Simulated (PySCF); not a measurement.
# The cost of calculations on C5H7BO2

C5H7BO2 (SMILES OB(O)C1=CC=CC1) has 15 atoms, and is taken here as neutral and with spin multiplicity 1. A TDDFT calculation at the B3LYP/def2-SVPD level (222 basis functions) finished in 62 s in PySCF, on 1 thread of an Arm Neoverse N1. Every run below took under five minutes.

Neighbour distances include: B–O 1.36 to 1.37 Å, C–C 1.35 to 1.50 Å, B–C 1.56 Å, O–H 0.96 Å. TDDFT calculation with polarisability, computed with PySCF 2.14.0 (with in-house routines). Settings: def2-SVPD (222 functions); density fitting; continuum solvent, benzene. B3LYP (6 singlets) took 62 s on 1 thread of an Arm Neoverse N1. Result: lowest singlet excitation 4.62 eV, HOMO–LUMO gap 4.99 eV.

The geometry is the same as above. NMR calculation, computed with PySCF 2.14.0 (with in-house routines). Settings: pcSseg-1 (171 functions); density fitting; continuum solvent, tetrahydrofuran. PBE0 took 39 s on 1 thread of an Arm Neoverse N1. Result: mean C shielding 56.3 ppm, mean H shielding 25.91 ppm, HOMO–LUMO gap 5.45 eV.

Times are wall-clock times, each measured once on a host shared with other jobs, which makes it rough. Results belong to these settings; their convergence is not shown here.
